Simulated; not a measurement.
Timings for GaNH2: PBE, CCSDTQ and more

GaNH2 has 4 atoms, and is taken here as neutral and with spin multiplicity 5, which need not be its ground state. A run at the CCSDTQ/cc-pVDZ level (51 basis functions) needed 76 s, on one NVIDIA H100 GPU and 2 threads of an AMD EPYC 7R13 (Zen 3). Every run below took under five minutes.

Neighbour distances: Ga–N 1.92 Å, Ga–H 1.56 Å. Single points, run with an electronic-structure code.

Method    Basis                    Energy (hartree)  Correlation energy (hartree)  Wall time  Hardware                                            Notes
PBE       cc-pVTZ (101 functions)  −1980.20198       –                             14 s       1 × NVIDIA H100 + 2 threads, AMD EPYC 7R13 (Zen 3)  unrestricted
B97M-V    cc-pVTZ (101 functions)  −1980.18717       –                             14 s       1 × NVIDIA H100 + 2 threads, AMD EPYC 7R13 (Zen 3)  unrestricted
r²SCAN    cc-pVTZ (101 functions)  −1980.53261       –                             9.5 s      1 × NVIDIA H100 + 2 threads, AMD EPYC 7R13 (Zen 3)  unrestricted
HF        cc-pVTZ (101 functions)  −1978.70551       –                             2.0 s      1 thread, AMD EPYC 7R13 (Zen 3)                     unrestricted
B3LYP     cc-pVTZ (101 functions)  −1980.61528       –                             6.0 s      1 × NVIDIA H100 + 2 threads, AMD EPYC 7R13 (Zen 3)  unrestricted
PBE0      cc-pVTZ (101 functions)  −1980.24546       –                             5.5 s      1 × NVIDIA H100 + 2 threads, AMD EPYC 7R13 (Zen 3)  unrestricted
ωB97M-V   cc-pVTZ (101 functions)  −1980.42966       –                             8.5 s      1 × NVIDIA H100 + 2 threads, AMD EPYC 7R13 (Zen 3)  unrestricted
B2PLYP    cc-pVTZ (101 functions)  −1980.09961       –                             7.5 s      1 × NVIDIA H100 + 2 threads, AMD EPYC 7R13 (Zen 3)  15 frozen orbitals; unrestricted
RPA@PBE   cc-pVTZ (101 functions)  −1979.05624       −0.41543                      7.0 s      1 × NVIDIA H100 + 2 threads, AMD EPYC 7R13 (Zen 3)  15 frozen orbitals; unrestricted
CCSD(T)   cc-pVTZ (101 functions)  −1978.92373       −0.21820                      19 s       1 × NVIDIA H100 + 2 threads, AMD EPYC 7R13 (Zen 3)  15 frozen orbitals; unrestricted
CCSDT(Q)  cc-pVTZ (101 functions)  −1978.92552       −0.21998                      25 s       1 × NVIDIA H100 + 2 threads, AMD EPYC 7R13 (Zen 3)  15 frozen orbitals; unrestricted
CCSDTQ    cc-pVDZ (51 functions)   −1978.79957       −0.18556                      76 s       1 × NVIDIA H100 + 2 threads, AMD EPYC 7R13 (Zen 3)  15 frozen orbitals; restricted open-shell

No ratio to PBE/cc-pVTZ is drawn for the higher levels, because of different settings or searches for a lower state. CCSDT(Q)/cc-pVTZ lies 1.79 millihartree below CCSD(T)/cc-pVTZ.

The CCSDTQ/cc-pVDZ run was launched with:
    dft run in.yaml --threads 2 --pin off --events-out ev --progress --plain --max-ram 24576MiB --backend cuda --devices 0, --max-vram 18GiB

Each time is the wall time of a single run on a shared host, where other jobs can slow it. Other jobs may have used the GPU too. The times of the program are those of a development build of December 2026. Unless noted, its times include a search for a lower state from other starts. Results belong to these settings; their convergence is not shown here.
